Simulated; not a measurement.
# What MP2 and CCSD(T) cost for CH4Cl3HfN

CH4Cl3HfN has 10 atoms, and is taken here as neutral and with spin multiplicity 3, which need not be its ground state. A run at the CCSD(T)/def2-SVP level (134 basis functions) finished in 3.4 min, on 2 threads of an Arm Neoverse V2. Every run below took under five minutes.

Neighbour distances include: Hf–Cl 2.36 to 2.39 Å, Hf–N 2.30 Å, C–N 1.43 Å, N–H 1.03 Å. Single points, computed with an electronic-structure code. Settings: unrestricted; core potential. Each run used 2 threads of an Arm Neoverse V2.

| Method | Basis | Energy (hartree) | Correlation energy (hartree) | Wall time | Notes |
| --- | --- | --- | --- | --- | --- |
| MP2 | def2-TZVPP (300 functions) | −1522.14185 | −1.21624 | 46 s | 17 frozen orbitals |
| CCSD(T) | def2-SVP (134 functions) | −1521.30139 | −0.96468 | 3.4 min | 17 frozen orbitals |

No ratio is drawn from the two times, since the runs differ in settings.

The CCSD(T)/def2-SVP run was launched with `dft run input.yaml --threads 2 --pin off --max-ram 6090MiB --events-out events.jsonl --progress --plain --runs-dir runs`.

Each time is the wall time of a single run on a host shared with other jobs, which makes it rough. The program was a development build of December 2026, and later builds may differ in speed. Unless noted, its times include a search for a lower state from other starts. Results belong to these settings; their convergence is not shown here.
